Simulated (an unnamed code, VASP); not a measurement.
# What PBE and HSE06 cost for CuZn16O16

The system is a supercell of composition CuZn16O16. A run at the HSE06 level (33 atoms, 1×1×1 shifted k mesh) needed 1.7 min in the unnamed code, on 8 threads of an Intel Xeon Platinum 8259CL (Cascade Lake).

Cell: 33 atoms, edges of 6.560, 6.560 and 10.588 Å, angles of 90°, 90° and 120°, 11.96 Å³ per atom. Single points with forces, run with the unnamed code. Settings: spin-polarised; total moment held. Hardware for each run: 8 threads of an Intel Xeon Platinum 8259CL (Cascade Lake).

| Method | Basis | k mesh | Gap (eV) | Largest force (eV/Å) | Net moment (μB) | Wall time |
| --- | --- | --- | --- | --- | --- | --- |
| LDA | PAW (an earlier set), 420 eV | 1×1×1 shifted | 0.09 | 0.202 | 1.00 | 5.9 s |
| PBE | PAW (an earlier set), 420 eV | 2×2×2 shifted | none | 0.180 | 1.00 | 20 s |
| r²SCAN | PAW (an earlier set), 500 eV | 1×1×1 shifted | 0.19 | 0.088 | 1.00 | 13 s |
| HSE06 | PAW (an earlier set), 420 eV | 1×1×1 shifted | 0.71 | 0.170 | 1.00 | 1.7 min |

No ratio to PBE is drawn for r²SCAN or HSE06, since the runs differ in settings. The gap is 0.62 eV wider with HSE06 than with LDA. At one k point in this cell, the results of HSE06 may be off.

Cell: 33 atoms, edges of 6.560, 6.560 and 10.588 Å, angles of 90°, 90° and 120°, 11.96 Å³ per atom. Its atoms' positions may differ from those above. Single points with forces, stress and populations, run with VASP 6.6.1. Settings: plane waves to 520 eV with PAW (Cu, O, Zn); a 1×1×1 k mesh; spin-polarised; total moment held.

| Method | Pressure (GPa) | Largest force (eV/Å) | Net moment (μB) | Notes |
| --- | --- | --- | --- | --- |
| PBE | 6.5 | 0.057 | 1.00 |  |
| PBE0 | 1.3 | 0.308 | 1.00 | PRECFOCK = Fast |

The HSE06 run was launched with `dft run input.yaml --threads 8 --pin off --max-ram 19783MiB --backend cpu --events-out ev --progress --plain --runs-dir out`.

Times are wall-clock times, each measured once on a host shared with other jobs, which makes it rough. The times of the unnamed code are those of a development build of December 2026. With spin, its times can include a search for a lower state. Gaps lie between the cell's highest filled and lowest empty level on the k mesh. The 1×1×1 and 2×2×2 meshes are coarse, and a denser one would cost more. The results hold for the settings shown, and need not be converged.
